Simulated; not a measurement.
# Timings for CH4Se: PBE, CCSD(T) and more

CH4Se has 6 atoms, and is taken here as neutral and with spin multiplicity 1. A run at the CCSD(T)/def2-TZVPP level (135 basis functions) finished in 19 s, on 2 threads of an Intel Xeon Platinum 8259CL (Cascade Lake). Every run below took under a minute.

Neighbour distances: C–Se 1.73 Å, Se–H 1.47 to 1.58 Å, C–H 1.10 Å. Single points, run with an electronic-structure code. Settings: def2-TZVPP (135 functions). Each one ran with 2 threads of an Intel Xeon Platinum 8259CL (Cascade Lake).
- PBE-D4: 1.4 s; energy −2441.41021 hartree
- r²SCAN-D4: 2.5 s; energy −2441.78204 hartree
- B3LYP-D4: 1.8 s; energy −2441.86001 hartree
- PBE0-D4: 1.8 s; energy −2441.47958 hartree, HOMO–LUMO gap 4.26 eV
- ωB97M-V: 5.0 s; energy −2441.63232 hartree
- CCSD(T) (10 frozen orbitals): 19 s; energy −2440.29102 hartree, correlation energy −0.54159 hartree

With matching settings and hardware, r²SCAN-D4 took about 1.8 times as long as PBE-D4, ωB97M-V about 3.7 times and CCSD(T) about 14 times.

The CCSD(T) run was launched with `dft run in.yaml --threads 2 --pin off --events-out ev --progress --plain --max-ram 4352MiB`.

Times are wall-clock times, each measured once on a shared host, where other jobs can slow it. The program was a development build of December 2026, and later builds may differ in speed. Unless noted, its times include a search for a lower state from other starts. The results hold for the settings shown, and need not be converged.
